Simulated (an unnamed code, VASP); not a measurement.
# The cost of calculations on WIr

The system is a crystal of composition WIr. A run at the r²SCAN level (4 atoms, 8×13×8 k mesh) took 19 min in VASP, with 1 MPI rank on an AMD EPYC 7R13 (Zen 3).

Starting cell: 4 atoms, space group Pmma, edges of 4.452, 2.760 and 4.811 Å, angles of 90°, 14.78 Å³ per atom. Relaxations of cell and atoms, computed with the unnamed code. Settings: plane waves to 420 eV with PAW (an earlier set); a 7×10×6 k mesh; no spin polarisation. Each one ran with 2 threads of an Intel Xeon Platinum 8375C (Ice Lake).

| Method | Relaxed volume (Å³/atom) | Gap (eV) |
| --- | --- | --- |
| LDA | 14.49 | none |
| PBE | 15.15 | none |

Another cell: 4 atoms, space group Pmma, edges of 4.469, 2.773 and 4.825 Å, angles of 90°, 14.95 Å³ per atom. Single point with forces and stress, computed with VASP 6.6.1. Settings: plane waves to 550 eV with PAW (Ir, W_sv); an 8×13×8 k mesh; no spin polarisation. r²SCAN took 19 min with 1 MPI rank on an AMD EPYC 7R13 (Zen 3). Result: no gap, pressure 0.1 GPa, largest force 0.042 eV/Å.

The time of r²SCAN includes a first step with PBE, which took 4.6 min. A busy host probably lengthened the run of r²SCAN.

Each step of the r²SCAN run was launched with `mpirun -np 1 vasp_std > vasp.out`.

Times are wall-clock times, each measured once on a shared host, where other jobs can slow it. The unnamed code was a development build of December 2026. Results belong to these settings; their convergence is not shown here.
